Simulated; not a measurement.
# CH6InSi at 2 levels of theory: results, times and hardware

CH6InSi has 9 atoms, and is taken here with a charge of −1 and with spin multiplicity 1. A run at the r²SCAN-D4/def2-SVPD level (124 basis functions) needed 6.9 s, on 2 threads of an Intel Xeon at 2.5 GHz (Skylake/Cascade Lake). Every run below took under ten seconds.

Neighbour distances: Si–C 1.91 Å, Si–H 1.65 Å, C–H 1.09 Å. No bond of normal length joins CH5Si, In and H, which come within 2.38 Å. Single points, run with an electronic-structure code. Each run used 2 threads of an Intel Xeon at 2.5 GHz (Skylake/Cascade Lake).
- r²SCAN-D4 (def2-SVPD, 124 functions; no search from other starts; core potential): 6.9 s; energy −521.20694 hartree
- HF (STO-3G, 47 functions): 2.4 s; energy −6009.02467 hartree

No cost ratio is given, since the runs differ in settings.

The r²SCAN-D4/def2-SVPD run was launched with `dft run input.yaml --threads 2 --pin off --max-ram 4350MiB --events-out events.jsonl --progress --plain --runs-dir runs`.

Each time is the wall time of a single run on a host shared with other jobs, which makes it rough. The times of the program are those of a development build of December 2026. Unless noted, its times include a search for a lower state from other starts. The results hold for the settings shown, and need not be converged.
